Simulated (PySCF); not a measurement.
The cost of calculations on PH4O

PH4O has 6 atoms, and is taken here as neutral and with spin multiplicity 2. A run at the CCSD(T)/def2-TZVP level (92 basis functions) needed 2.6 min in PySCF, on 1 thread of an Intel Xeon at 2.3 GHz. Every run below took under five minutes.

Neighbour distances: P–H 1.42 Å, O–H 0.96 Å. No bond of normal length joins PH2 and H2O, which come within 2.67 Å. The geometry comes from a search for a transition state. Single points, computed with PySCF 2.14.0. Settings: unrestricted; density fitting. Each one ran with 1 thread of an Intel Xeon at 2.3 GHz.

Method     Basis                       Energy (hartree)  Correlation energy (hartree)  Dipole (D)  Wall time  Notes
PBE-D4     def2-TZVPP (129 functions)  −418.73373        –                             2.77        14 s
SVWN5      def2-TZVPP (129 functions)  −417.13360        –                             2.91        7.5 s
r²SCAN-D4  def2-TZVPP (129 functions)  −418.91236        –                             2.82        24 s
B3LYP-D4   def2-TZVPP (129 functions)  −419.00904        –                             2.77        12 s
PBE0-D4    def2-TZVPP (129 functions)  −418.76621        –                             2.83        72 s
ωB97M-V    def2-TZVPP (129 functions)  −418.91711        –                             2.73        42 s
PBE-QIDH   def2-TZVPP (129 functions)  −418.66859        –                             –           67 s       6 frozen orbitals
CCSD(T)    def2-TZVP (92 functions)    −418.37354        −0.43213                      –           2.6 min    6 frozen orbitals

On like hardware and at like settings, r²SCAN-D4/def2-TZVPP took about 1.8 times as long as PBE-D4/def2-TZVPP, ωB97M-V/def2-TZVPP about 3.1 times and PBE-QIDH/def2-TZVPP about 4.9 times. No ratio to PBE-D4/def2-TZVPP is drawn for CCSD(T)/def2-TZVP, since the runs differ in settings.

The CCSD(T)/def2-TZVP run was launched with:
    python input.py

Times are wall-clock times, each measured once on a shared host, where other jobs can slow it. The results hold for the settings shown, and need not be converged.
